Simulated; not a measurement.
# ZrHO at 10 levels of theory: results, times and hardware

ZrHO has 3 atoms, and is taken here as neutral and with spin multiplicity 6, which need not be its ground state. A run at the CCSDT(Q)/def2-TZVPP level (101 basis functions) took 91 s, on one NVIDIA H100 GPU and 2 threads of an AMD EPYC 7R13 (Zen 3). Every run below took under five minutes.

Neighbour distances: Zr–O 1.79 Å, Zr–H 2.02 Å. Single points, run with an electronic-structure code. Settings: unrestricted; core potential.

| Method | Basis | Energy (hartree) | Correlation energy (hartree) | Dipole (D) | Wall time | Hardware | Notes |
| --- | --- | --- | --- | --- | --- | --- | --- |
| PBE | def2-TZVPP (101 functions) | −122.55025 | – | – | 21 s | 1 × NVIDIA H100 + 2 threads, AMD EPYC 7R13 (Zen 3) |  |
| r²SCAN | def2-TZVPP (101 functions) | −122.61189 | – | 2.48 | 22 s | 1 × NVIDIA H100 + 2 threads, AMD EPYC 7R13 (Zen 3) | also forces |
| HF | def2-TZVPP (101 functions) | −121.80496 | – | – | 14 s | 1 thread, AMD EPYC 7R13 (Zen 3) |  |
| B3LYP | def2-TZVPP (101 functions) | −122.63095 | – | – | 4.3 s | 1 × NVIDIA H100 + 2 threads, AMD EPYC 7R13 (Zen 3) |  |
| r²SCAN0 | def2-TZVPP (101 functions) | −122.56600 | – | – | 3.0 s | 1 × NVIDIA H100 + 2 threads, AMD EPYC 7R13 (Zen 3) |  |
| ωB97M-V | def2-TZVPP (101 functions) | −122.49432 | – | 2.98 | 27 s | 1 × NVIDIA H100 + 2 threads, AMD EPYC 7R13 (Zen 3) | also forces |
| B2PLYP | def2-TZVPP (101 functions) | −122.40018 | – | – | 6.5 s | 1 × NVIDIA H100 + 2 threads, AMD EPYC 7R13 (Zen 3) | 5 frozen orbitals |
| RPA@PBE | def2-TZVPP (101 functions) | −122.24385 | −0.48099 | – | 7.0 s | 1 × NVIDIA H100 + 2 threads, AMD EPYC 7R13 (Zen 3) | 5 frozen orbitals |
| CCSD(T) | def2-TZVPP (101 functions) | −122.07205 | −0.26709 | – | 47 s | 1 × NVIDIA H100 + 2 threads, AMD EPYC 7R13 (Zen 3) | 5 frozen orbitals |
| CCSD(T) | def2-QZVPP (168 functions) | −122.09743 | −0.28655 | – | 3.5 min | 1 × NVIDIA H100 + 2 threads, AMD EPYC 7R13 (Zen 3) | 5 frozen orbitals |
| CCSDT(Q) | def2-TZVPP (101 functions) | −122.07371 | −0.26875 | – | 91 s | 1 × NVIDIA H100 + 2 threads, AMD EPYC 7R13 (Zen 3) | 5 frozen orbitals |

No ratio to PBE/def2-TZVPP is drawn for the higher levels, because of different settings or searches for a lower state. CCSDT(Q)/def2-TZVPP lies 1.66 millihartree below CCSD(T)/def2-TZVPP.

The CCSDT(Q)/def2-TZVPP run was launched with `dft run in.yaml --threads 2 --pin off --events-out ev --progress --plain --max-ram 16896MiB --backend cuda --devices 0, --max-vram 18GiB`.

Each time is the wall time of a single run on a shared host, where other jobs can slow it. Other jobs may have used the GPU too. The program was a development build of December 2026, and later builds may differ in speed. Unless noted, its times include a search for a lower state from other starts. Results belong to these settings; their convergence is not shown here.
